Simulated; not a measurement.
CHClSe at 8 levels of theory: results, times and hardware

CHClSe has 4 atoms, and is taken here with a charge of +1 and with spin multiplicity 2. A run at the CCSD(T)/def2-TZVPP level (135 basis functions) finished in 95 s, on 2 threads of an Arm Neoverse V1.

Neighbour distances: C–Se 1.74 Å, C–Cl 1.71 Å, C–H 1.09 Å. Single points, run with an electronic-structure code. Settings: unrestricted. Hardware for each run: 2 threads of an Arm Neoverse V1.

Method     Basis                       Energy (hartree)  Correlation energy (hartree)  Wall time  Notes
PBE-D4     def2-TZVPP (135 functions)  −2899.53555       –                             4.1 s
r²SCAN-D4  def2-TZVPP (135 functions)  −2900.05934       –                             10 s
B3LYP-D4   def2-TZVPP (135 functions)  −2900.17631       –                             4.9 s
PBE0-D4    def2-TZVPP (135 functions)  −2899.64175       –                             5.0 s
ωB97M-V    def2-TZVPP (135 functions)  −2899.94771       –                             16 s
B2PLYP     def2-TZVPP (135 functions)  −2899.58060       –                             14 s       15 frozen orbitals
MP2        def2-QZVPP (246 functions)  −2898.44052       −0.89371                      55 s       15 frozen orbitals
CCSD(T)    def2-TZVPP (135 functions)  −2898.11286       −0.62799                      95 s       15 frozen orbitals

No ratio to PBE-D4/def2-TZVPP is drawn for the higher levels, because of different settings or searches for a lower state. ⟨S²⟩ of the unrestricted determinant reaches 1.00, against 0.75 for a pure spin state.

The CCSD(T)/def2-TZVPP run was launched with:
    dft run in.yaml --threads 2 --pin off --events-out ev --progress --plain --max-ram 4352MiB

Times are wall-clock times, each measured once on a host shared with other jobs, which makes it rough. The times of the program are those of a development build of December 2026. Unless noted, its times include a search for a lower state from other starts. The results hold for the settings shown, and need not be converged.
